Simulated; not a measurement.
# Be2Se: results and run times by method

Be2Se has 3 atoms, and is taken here with a charge of −1 and with spin multiplicity 2. A run at the CCSD(T)/def2-TZVPD level (101 basis functions) needed 6.0 s, on 4 threads of an Intel Xeon Platinum 8259CL (Cascade Lake), building on an earlier run. Every run below took under ten seconds.

Neighbour distances: Be–Se 2.06 Å, Be–Be 1.94 Å. Single points, computed with an electronic-structure code. Settings: def2-TZVPD (101 functions); unrestricted. Hardware for each run: 4 threads of an Intel Xeon Platinum 8259CL (Cascade Lake).

| Method | Energy (hartree) | Correlation energy (hartree) | Wall time | Notes |
| --- | --- | --- | --- | --- |
| PBE-D4 | −2430.64074 | – | 0.90 s | no search from other starts; started from an earlier run |
| r²SCAN-D4 | −2431.03395 | – | 2.0 s | no search from other starts; started from an earlier run |
| PBE0-D4 | −2430.72773 | – | 1.8 s |  |
| CCSD(T) | −2429.56130 | −0.42880 | 6.0 s | 9 frozen orbitals; no search from other starts; started from an earlier run |

No ratio to PBE-D4 is drawn for r²SCAN-D4, PBE0-D4 or CCSD(T), because of different settings or a start from an earlier run. The highest filled level lies above zero in at least one run, where the extra charge is then held only by the finite basis. ⟨S²⟩ of the unrestricted determinant reaches 1.31, against 0.75 for a pure spin state.

The CCSD(T) run was launched with `dft run in.yaml --threads 4 --pin off --events-out ev --progress --plain --max-ram 3916MiB`.

Each time is the wall time of a single run on a shared host, where other jobs can slow it. The program was a development build of December 2026, and later builds may differ in speed. Unless noted, its times include a search for a lower state from other starts. The results hold for the settings shown, and need not be converged.
